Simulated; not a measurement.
# What BLYP and CCSD(T) cost for CH3AlClGa

CH3AlClGa (SMILES [Cl][Al]1[CH2][GaH]1) has 7 atoms, and is taken here as neutral and with spin multiplicity 1. A run at the CCSD(T)/def2-TZVPP level (205 basis functions) needed 30 s, on 2 threads of an Intel Xeon 6975P-C (Granite Rapids). Every run below took under a minute.

Neighbour distances include: Ga–Al 2.41 Å, Ga–C 2.03 Å, Al–Cl 2.10 Å, Al–C 1.93 Å. Single points, computed with an electronic-structure code. Hardware for each run: 2 threads of an Intel Xeon 6975P-C (Granite Rapids).

| Method | Basis | Energy (hartree) | Correlation energy (hartree) | HOMO–LUMO gap (eV) | Dipole (D) | Wall time | Notes |
| --- | --- | --- | --- | --- | --- | --- | --- |
| BLYP-D4 | def2-TZVPP (205 functions) | −2667.50680 | – | 2.11 | – | 1.5 s |  |
| revPBE-D4 | def2-TZVPP (205 functions) | −2667.17244 | – | 2.16 | – | 1.5 s |  |
| B97M-V | def2-TZVPP (205 functions) | −2666.90352 | – | 2.39 | – | 5.5 s |  |
| r²SCAN-D4 | def2-TZVPP (205 functions) | −2667.35535 | – | 2.46 | 1.48 | 3.4 s | also forces |
| HSE06-D4 | def2-TZVPP (205 functions) | −2666.86604 | – | 3.02 | – | 2.9 s |  |
| PBE0-D4 | def2-TZVPP (205 functions) | −2666.88273 | – | 3.77 | – | 2.5 s |  |
| ωB97X-V | def2-TZVPP (205 functions) | −2667.14214 | – | 7.76 | – | 6.0 s |  |
| B2PLYP | def2-TZVPP (205 functions) | −2666.79458 | – | – | – | 4.3 s | 20 frozen orbitals |
| MP2 | def2-QZVPP (376 functions) | −2665.32327 | −0.93919 | – | – | 17 s | 20 frozen orbitals |
| RPA@PBE | def2-TZVPP (205 functions) | −2665.33599 | −1.07770 | – | – | 3.6 s | 20 frozen orbitals |
| CCSD(T) | def2-TZVPP (205 functions) | −2665.04148 | −0.71844 | – | – | 30 s | 20 frozen orbitals |

With matching settings and hardware, B2PLYP/def2-TZVPP took about 2.9 times as long as BLYP-D4/def2-TZVPP, RPA@PBE/def2-TZVPP about 2.4 times and CCSD(T)/def2-TZVPP about 20 times. No ratio to BLYP-D4/def2-TZVPP is drawn for r²SCAN-D4/def2-TZVPP or MP2/def2-QZVPP, since the runs differ in settings.

The CCSD(T)/def2-TZVPP run was launched with `dft run in.yaml --threads 2 --pin off --events-out ev --progress --plain --max-ram 4352MiB`.

Times are wall-clock times, each measured once on a host shared with other jobs, which makes it rough. The times of the program are those of a development build of December 2026. Unless noted, its times include a search for a lower state from other starts. The results hold for the settings shown, and need not be converged.
